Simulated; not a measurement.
What PBE and HSE06 cost for MgZr31O63

The system is a supercell of composition MgZr31O63. A run at the HSE06 level (95 atoms, 1×1×1 k mesh) took 3.6 min, on 8 threads of an Arm Neoverse V1, building on an earlier run. Every run below took under five minutes.

Cell: 95 atoms, edges of 10.379, 10.483 and 10.758 Å, angles of 90°, 99.7° and 90°, 12.15 Å³ per atom. Single points with forces, computed with an electronic-structure code. Settings: a 1×1×1 k mesh; no spin polarisation. Hardware for each run: 8 threads of an Arm Neoverse V1.

Method  Basis                         Gap (eV)  Largest force (eV/Å)  Wall time  Notes
PBE     PAW (an earlier set), 420 eV  3.60      0.027                 8.9 s      started from an earlier run
r²SCAN  PAW (an earlier set), 500 eV  4.01      0.099                 23 s
HSE06   PAW (an earlier set), 420 eV  5.07      0.311                 3.6 min    started from an earlier run; also populations and analysis of states

No ratio to PBE is drawn for r²SCAN or HSE06, since the runs differ in settings. The gap is 1.47 eV wider with HSE06 than with PBE.

The HSE06 run was launched with:
    dft run input.yaml --threads 8 --pin off --max-ram 19783MiB --backend cpu --events-out ev --progress --plain --runs-dir out

Times are wall-clock times, each measured once on a host shared with other jobs, which makes it rough. The times of the program are those of a development build of December 2026. Gaps lie between the cell's highest filled and lowest empty level on the k mesh. Results belong to these settings; their convergence is not shown here.
